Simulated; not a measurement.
# C4H2ClF3N2 at 3 levels of theory: results, times and hardware

C4H2ClF3N2 (SMILES FC(F)(F)c1[nH]ncc1Cl) has 12 atoms, and is taken here as neutral and with spin multiplicity 1. A run at the CCSD(T)/def2-SVP level (154 basis functions) finished in 3.1 min, on 2 threads of an Intel Xeon at 2.5 GHz (Skylake/Cascade Lake). Every run below took under five minutes.

Neighbour distances include: C–Cl 1.72 Å, C–F 1.34 to 1.35 Å, N–N 1.33 Å, C–N 1.33 to 1.36 Å. Single points, computed with an electronic-structure code. Each one ran with 2 threads of an Intel Xeon at 2.5 GHz (Skylake/Cascade Lake).
- MP2 (def2-TZVPP, 349 functions; 14 frozen orbitals): 63 s; energy −1021.51831 hartree, correlation energy −1.95748 hartree
- CCSD(T) (def2-SVP, 154 functions; 14 frozen orbitals): 3.1 min; energy −1020.33972 hartree, correlation energy −1.60844 hartree

No cost ratio is given, since the runs differ in settings.

Another geometry was used too. Neighbour distances include: C–Cl 1.70 Å, C–F 1.34 to 1.35 Å, N–N 1.32 Å, C–N 1.32 to 1.36 Å. Single point, run with an electronic-structure code. Settings: def2-SVP (154 functions); no search from other starts. r²SCAN-D4 took 7.2 s on 2 threads of an Intel Xeon at 2.5 GHz (Skylake/Cascade Lake). Result: energy −1021.98600 hartree, HOMO–LUMO gap 5.20 eV.

The CCSD(T)/def2-SVP run was launched with `dft run input.yaml --threads 2 --pin off --max-ram 5220MiB --events-out events.jsonl --progress --plain --runs-dir runs`.

Times are wall-clock times, each measured once on a shared host, where other jobs can slow it. The times of the program are those of a development build of December 2026. Unless noted, its times include a search for a lower state from other starts. Results belong to these settings; their convergence is not shown here.
